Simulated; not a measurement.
# ScGa2: results and run times by method

The system is a crystal of composition ScGa2. A run at the r²SCAN level (3 atoms, 12×12×10 k mesh) took 27 s, on 1 thread of an Intel Xeon at 2.7 GHz. Every run below took under five minutes.

Cell: 3 atoms, space group P6/mmm, edges of 4.322, 4.322 and 3.320 Å, angles of 90°, 90° and 120°, 17.90 Å³ per atom. Single points with forces and stress, computed with an electronic-structure code. Settings: a 12×12×10 k mesh; no spin polarisation. Each one ran with 1 thread of an Intel Xeon at 2.7 GHz.

| Method | Basis | Gap (eV) | Pressure (GPa) | Wall time | Notes |
| --- | --- | --- | --- | --- | --- |
| PBE | PAW, 420 eV | none | 0.0 | 31 s | also bands on a path, DOS, Bader charges, populations and fields on a grid |
| r²SCAN | PAW, 500 eV | none | −2.3 | 27 s |  |

No cost ratio is given, since the runs differ in settings.

Starting cell: 3 atoms, space group P6/mmm, edges of 4.195, 4.195 and 3.497 Å, angles of 90°, 90° and 120°, 17.77 Å³ per atom. Relaxation of cell and atoms, computed with an electronic-structure code. Settings: plane waves to 500 eV with PAW; a 12×12×12 k mesh; no spin polarisation. r²SCAN took 1.9 min on 1 thread of an Intel Xeon at 2.7 GHz. Result: relaxed volume 17.49 Å³/atom, no gap.

The r²SCAN (single point) run was launched with `dft run input.yaml --threads 1 --pin off --max-ram 2560MiB --backend cpu --events-out ev --progress --plain --runs-dir out`.

Each time is the wall time of a single run on a shared host, where other jobs can slow it. The program was a development build of December 2026, and later builds may differ in speed. The results hold for the settings shown, and need not be converged.
